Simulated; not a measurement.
What PBE and PBE0 cost for SnBr3

SnBr3 has 4 atoms, and is taken here as neutral and with spin multiplicity 2. A run at the PBE0-D4/def2-TZVPD level (227 basis functions) took 13 s, on 4 threads of an Arm Neoverse V1, building on an earlier run. Every run below took under a minute.

Neighbour distances: Sn–Br 2.70 Å. Single points, computed with an electronic-structure code. Settings: def2-TZVPD (227 functions); unrestricted; no search from other starts; core potential; started from an earlier run. Each one ran with 4 threads of an Arm Neoverse V1.

Method     Energy (hartree)  Wall time
PBE-D4     −7935.73968       6.5 s
r²SCAN-D4  −7936.92604       15 s
PBE0-D4    −7936.00205       13 s

No ratio to PBE-D4 is drawn for r²SCAN-D4 or PBE0-D4, because of a start from an earlier run.

The PBE0-D4 run was launched with:
    dft run in.yaml --threads 4 --pin off --events-out ev --progress --plain --max-ram 3916MiB

Each time is the wall time of a single run on a host shared with other jobs, which makes it rough. The times of the program are those of a development build of December 2026. Results belong to these settings; their convergence is not shown here.
